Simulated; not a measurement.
# C5H10Ge: results and run times by method

C5H10Ge (SMILES C=[C]([GeH3])C=CC) has 16 atoms, and is taken here as neutral and with spin multiplicity 1. A run at the r²SCAN-D4/def2-SVP level (152 basis functions) took 7.2 s, on 2 threads of an Intel Xeon at 2.5 GHz (Skylake/Cascade Lake). Every run below took under ten seconds.

Neighbour distances: Ge–C 1.96 Å, C–C 1.33 to 1.49 Å, Ge–H 1.50 Å, C–H 1.08 to 1.09 Å. Single points, run with an electronic-structure code. Each one ran with 2 threads of an Intel Xeon at 2.5 GHz (Skylake/Cascade Lake).
- r²SCAN-D4 (def2-SVP, 152 functions; no search from other starts): 7.2 s; energy −2272.96516 hartree, HOMO–LUMO gap 4.21 eV
- HF (STO-3G, 53 functions): 1.1 s; energy −2244.54718 hartree

No cost ratio is given, since the runs differ in settings.

The r²SCAN-D4/def2-SVP run was launched with `dft run input.yaml --threads 2 --pin off --max-ram 5220MiB --events-out events.jsonl --progress --plain --runs-dir runs`.

Each time is the wall time of a single run on a shared host, where other jobs can slow it. The times of the program are those of a development build of December 2026. Unless noted, its times include a search for a lower state from other starts. Results belong to these settings; their convergence is not shown here.
